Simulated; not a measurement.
# C4H6N2O2: results and run times by method

C4H6N2O2 (SMILES C=C(N=CO)C(=N)O) has 14 atoms, and is taken here as neutral and with spin multiplicity 1. A run at the r²SCAN-D4/def2-SVP level (142 basis functions) finished in 4.8 s, on 2 threads of an AMD EPYC (Zen 3). Every run below took under ten seconds.

Neighbour distances include: C–O 1.33 to 1.34 Å, C–N 1.26 to 1.39 Å, C–C 1.34 to 1.49 Å, O–H 0.97 Å. Single points, run with an electronic-structure code. Hardware for each run: 2 threads of an AMD EPYC (Zen 3).

| Method | Basis | Energy (hartree) | HOMO–LUMO gap (eV) | Wall time | Notes |
| --- | --- | --- | --- | --- | --- |
| r²SCAN-D4 | def2-SVP (142 functions) | −415.42284 | 4.20 | 4.8 s | no search from other starts |
| HF | STO-3G (46 functions) | −408.15483 | – | 0.82 s |  |

No ratio is drawn from the two times, since the runs differ in settings.

The r²SCAN-D4/def2-SVP run was launched with `dft run input.yaml --threads 2 --pin off --max-ram 5220MiB --events-out events.jsonl --progress --plain --runs-dir runs`.

Each time is the wall time of a single run on a shared host, where other jobs can slow it. The program was a development build of December 2026, and later builds may differ in speed. Unless noted, its times include a search for a lower state from other starts. Results belong to these settings; their convergence is not shown here.
